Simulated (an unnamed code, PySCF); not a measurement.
# How long does PBE0 take for C5H7FOSi?

C5H7FOSi (SMILES C#CC[SiH2]OC=CF) has 15 atoms, and is taken here as neutral and with spin multiplicity 1. An NMR calculation at the PBE0/pcSseg-1 level (178 basis functions) needed 39 s in PySCF, on 1 thread of an Arm Neoverse N1.

Neighbour distances include: Si–O 1.64 Å, Si–C 1.90 Å, C–F 1.35 Å, C–O 1.34 Å. Single points, run with the unnamed code. Each one ran with 4 threads of an Arm Neoverse V1.
- r²SCAN-D4 (def2-SVP, 151 functions; no search from other starts): energy −658.62877 hartree
- HF (STO-3G, 51 functions): energy −648.48082 hartree

Neighbour distances include: Si–O 1.64 Å, Si–C 1.90 Å, C–F 1.35 Å, C–O 1.34 Å. NMR calculation with field gradients, run with PySCF 2.14.0 (with in-house routines). Settings: pcSseg-1 (178 functions); density fitting. PBE0 took 39 s on 1 thread of an Arm Neoverse N1. Result: mean C shielding 97.1 ppm, mean H shielding 27.47 ppm, HOMO–LUMO gap 7.26 eV.

The r²SCAN-D4/def2-SVP run was launched with `dft run input.yaml --threads 4 --pin off --max-ram 7830MiB --events-out events.jsonl --progress --plain --runs-dir runs`.

Each time is the wall time of a single run on a shared host, where other jobs can slow it. The results hold for the settings shown, and need not be converged.
